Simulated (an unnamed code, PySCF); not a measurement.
# C3H10GeSi at 3 levels of theory: results, times and hardware

C3H10GeSi (SMILES [SiH3][GeH2][CH]1CC1) has 15 atoms, and is taken here as neutral and with spin multiplicity 1.

Neighbour distances include: Ge–Si 2.34 Å, Ge–C 1.96 Å, C–C 1.49 to 1.50 Å, Ge–H 1.51 Å. Single points, run with the unnamed code. Each run used 4 threads of an Arm Neoverse V1.

| Method | Basis | Energy (hartree) | Wall time | Notes |
| --- | --- | --- | --- | --- |
| r²SCAN-D4 | def2-SVP (142 functions) | −2486.24247 | 2.5 s | no search from other starts |
| HF | STO-3G (52 functions) | −2455.40125 | 0.28 s |  |

No ratio is drawn from the two times, since the runs differ in settings.

Neighbour distances include: Ge–Si 2.34 Å, Ge–C 1.96 Å, C–C 1.49 to 1.50 Å, Ge–H 1.51 Å. NMR calculation, computed with PySCF 2.14.0 (with in-house routines). Settings: pcSseg-1 (166 functions); density fitting; PBE0. Result: mean C shielding 184.1 ppm, mean H shielding 29.73 ppm, HOMO–LUMO gap 8.31 eV.

The r²SCAN-D4/def2-SVP run was launched with `dft run input.yaml --threads 4 --pin off --max-ram 7830MiB --events-out events.jsonl --progress --plain --runs-dir runs`.

Times are wall-clock times, each measured once on a shared host, where other jobs can slow it. The unnamed code was a development build of December 2026, and later builds may differ in speed. Unless noted, its times include a search for a lower state from other starts. The results hold for the settings shown, and need not be converged.
